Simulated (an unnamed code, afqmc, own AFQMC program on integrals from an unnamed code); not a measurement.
# How long does CCSDT(Q) take for SiNH3?

SiNH3 has 5 atoms, and is taken here as neutral and with spin multiplicity 1. A run at the CCSDT(Q)/cc-pVTZ level (106 basis functions) took 13 s in the unnamed code, on one NVIDIA H100 GPU and 1 thread of an AMD EPYC 7R13 (Zen 3).

Neighbour distances: Si–N 1.59 Å, Si–H 1.48 to 1.49 Å, N–H 1.01 Å. The geometry need not be a minimum. Single points, run with the unnamed code.

| Method | Basis | Energy (hartree) | Correlation energy (hartree) | Wall time | Hardware | Notes |
| --- | --- | --- | --- | --- | --- | --- |
| PBE | cc-pVTZ (106 functions) | −345.81665 | – | 1.5 s | 1 thread, AMD EPYC 7R13 (Zen 3) | unrestricted |
| revPBE | cc-pVTZ (106 functions) | −345.96042 | – | 1.6 s | 1 thread, AMD EPYC 7R13 (Zen 3) | unrestricted |
| r²SCAN | cc-pVTZ (106 functions) | −345.97623 | – | 3.2 s | 1 thread, AMD EPYC 7R13 (Zen 3) | unrestricted |
| HF | cc-pVTZ (106 functions) | −345.11128 | – | 3.1 s | 1 thread, AMD EPYC 7R13 (Zen 3) | unrestricted |
| B3LYP | cc-pVTZ (106 functions) | −346.06065 | – | 1.8 s | 1 thread, AMD EPYC 7R13 (Zen 3) | unrestricted |
| PBE0 | cc-pVTZ (106 functions) | −345.84294 | – | 1.9 s | 1 thread, AMD EPYC 7R13 (Zen 3) | unrestricted |
| ωB97M-V | cc-pVTZ (106 functions) | −345.98706 | – | 5.5 s | 1 thread, AMD EPYC 7R13 (Zen 3) | unrestricted |
| B2PLYP | cc-pVTZ (106 functions) | −345.87329 | – | 4.5 s | 1 thread, AMD EPYC 7R13 (Zen 3) | 6 frozen orbitals; unrestricted |
| RPA@PBE | cc-pVTZ (106 functions) | −345.65812 | −0.57358 | 2.4 s | 1 thread, AMD EPYC 7R13 (Zen 3) | 6 frozen orbitals; unrestricted |
| MRCISD+Q(2,2) | cc-pVDZ (47 functions) | −345.37631 | – | 0.78 s | 1 thread, Intel Xeon Platinum 8488C (Sapphire Rapids) | frozen core |
| CCSD(T) | cc-pVTZ (106 functions) | −345.48237 | −0.37109 | 15 s | 1 thread, AMD EPYC 7R13 (Zen 3) | 6 frozen orbitals; also forces |
| CCSD(T) | def2-QZVPP (217 functions) | −345.51682 | −0.39121 | 6.5 s | 1 × NVIDIA H100 + 1 thread, AMD EPYC 7R13 (Zen 3) | 6 frozen orbitals |
| CCSDT(Q) | cc-pVTZ (106 functions) | −345.48419 | −0.37291 | 13 s | 1 × NVIDIA H100 + 1 thread, AMD EPYC 7R13 (Zen 3) | 6 frozen orbitals |
| CCSDTQ | cc-pVDZ (47 functions) | −345.38122 | −0.30982 | 16 s | 1 × NVIDIA H100 + 2 threads, AMD EPYC 7R13 (Zen 3) | 6 frozen orbitals |

No ratio to PBE/cc-pVTZ is drawn for the higher levels, because of different hardware or settings or searches for a lower state. CCSDT(Q)/cc-pVTZ lies 1.82 millihartree below CCSD(T)/cc-pVTZ. A busy host probably lengthened the run of CCSDTQ/cc-pVDZ.

The geometry is the same as above. Single point, computed with afqmc (an in-house AFQMC program). Settings: cc-pVTZ (106 functions); unrestricted; 12 correlated electrons; integrals made beforehand. AFQMC/HF (phaseless, with the HF trial state; statistical error 1.00 millihartree) result: energy −345.48441 hartree.

A busy host probably lengthened the run of AFQMC/HF.

Neighbour distances: Si–N 1.59 Å, Si–H 1.48 to 1.49 Å, N–H 1.01 Å. Single points, computed with the unnamed code. Hardware for each run: 2 threads of an Intel Xeon Platinum 8259CL (Cascade Lake).

| Method | Basis | Energy (hartree) | Correlation energy (hartree) | Wall time | Notes |
| --- | --- | --- | --- | --- | --- |
| PBE-D4 | def2-TZVPP (115 functions) | −345.82229 | – | 1.0 s |  |
| MP2 | def2-QZVPP (217 functions) | −345.48482 | −0.35920 | 4.3 s | 6 frozen orbitals |

No ratio is drawn from the two times, since the runs differ in settings.

The CCSDT(Q)/cc-pVTZ run was launched with `dft run in.yaml --threads 1 --pin off --events-out ev --progress --plain --max-ram 16896MiB --backend cuda --devices 0, --max-vram 18GiB`.

Times are wall-clock times, each measured once on a shared host, where other jobs can slow it. Other jobs may have used the GPU too. The times of the unnamed code are those of a development build of December 2026. Unless noted, its times include a search for a lower state from other starts. Results belong to these settings; their convergence is not shown here.
